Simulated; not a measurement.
# How long does CCSD(T) take for CH5BrSn?

CH5BrSn (SMILES [CH3][SnH2][Br]) has 8 atoms, and is taken here as neutral and with spin multiplicity 1. A run at the CCSD(T)/def2-TZVPP level (199 basis functions) took 95 s, on 4 threads of an Arm Neoverse V2. Every run below took under five minutes.

Neighbour distances: Sn–Br 2.49 Å, Sn–C 2.13 Å, Sn–H 1.71 Å, C–H 1.09 Å. Single points, computed with an electronic-structure code. Settings: core potential. Each run used 4 threads of an Arm Neoverse V2.

| Method | Basis | Energy (hartree) | Correlation energy (hartree) | HOMO–LUMO gap (eV) | Dipole (D) | Wall time | Notes |
| --- | --- | --- | --- | --- | --- | --- | --- |
| BLYP-D4 | def2-TZVPP (199 functions) | −2829.57060 | – | 5.02 | – | 1.8 s |  |
| revPBE-D4 | def2-TZVPP (199 functions) | −2829.44630 | – | 5.18 | – | 1.5 s |  |
| B97M-V | def2-TZVPP (199 functions) | −2829.16515 | – | 5.84 | – | 7.5 s |  |
| r²SCAN-D4 | def2-TZVPP (199 functions) | −2829.66227 | – | 5.74 | 2.89 | 3.7 s | also forces |
| CAM-B3LYP-D4 | def2-TZVPP (199 functions) | −2829.71047 | – | 9.43 | – | 2.7 s |  |
| HSE06-D4 | def2-TZVPP (199 functions) | −2829.28188 | – | 6.45 | – | 2.6 s |  |
| PBE0-D4 | def2-TZVPP (199 functions) | −2829.28238 | – | 7.22 | – | 2.4 s |  |
| B2PLYP | def2-TZVPP (199 functions) | −2828.98571 | – | – | – | 4.1 s | 14 frozen orbitals |
| MP2 | def2-QZVPP (378 functions) | −2827.98728 | −1.33013 | – | – | 13 s | 14 frozen orbitals |
| RPA@PBE | def2-TZVPP (199 functions) | −2827.76754 | −1.21006 | – | – | 3.9 s | 14 frozen orbitals |
| CCSD | def2-TZVPP (199 functions) | −2827.41370 | −0.81009 | – | – | 27 s | 14 frozen orbitals |
| CCSD(T) | def2-TZVPP (199 functions) | −2827.43976 | −0.83615 | – | – | 95 s | 14 frozen orbitals |

On like hardware and at like settings, B2PLYP/def2-TZVPP took about 2.3 times as long as BLYP-D4/def2-TZVPP, RPA@PBE/def2-TZVPP about 2.2 times and CCSD(T)/def2-TZVPP about 54 times. No ratio to BLYP-D4/def2-TZVPP is drawn for r²SCAN-D4/def2-TZVPP or MP2/def2-QZVPP, since the runs differ in settings.

The CCSD(T)/def2-TZVPP run was launched with `dft run in.yaml --threads 4 --pin off --events-out ev --progress --plain --max-ram 10444MiB`.

Times are wall-clock times, each measured once on a host shared with other jobs, which makes it rough. The program was a development build of December 2026, and later builds may differ in speed. Unless noted, its times include a search for a lower state from other starts. Results belong to these settings; their convergence is not shown here.
